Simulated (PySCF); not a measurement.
C2H8BO2P at 3 levels of theory: results, times and hardware

C2H8BO2P (SMILES COB(P)OC) has 14 atoms, and is taken here as neutral and with spin multiplicity 1. An NMR calculation at the PBE0/pcSseg-1 level (149 basis functions) needed 14 s in PySCF, on 1 thread of an Arm Neoverse V1. Every run below took under a minute.

Neighbour distances include: B–P 1.94 Å, C–O 1.41 to 1.42 Å, B–O 1.34 to 1.35 Å, P–H 1.38 Å. NMR calculations, run with PySCF 2.14.0 (with in-house routines). Settings: density fitting. Hardware for each run: 1 thread of an Arm Neoverse V1.

Method    Basis                     Mean C shielding (ppm)  Mean H shielding (ppm)  HOMO–LUMO gap (eV)  Wall time  Notes
LC-ωPBE   MINI (42 functions)       167.0                   28.27                   13.13               6.9 s      also field gradients
PBE0      pcSseg-1 (149 functions)  131.5                   28.45                   7.81                14 s       also field gradients
mPW1PW91  pcseg-1 (128 functions)   141.0                   28.59                   7.83                9.7 s

No ratio to LC-ωPBE/MINI is drawn for PBE0/pcSseg-1 or mPW1PW91/pcseg-1, since the runs differ in settings.

Times are wall-clock times, each measured once on a shared host, where other jobs can slow it. Results belong to these settings; their convergence is not shown here.
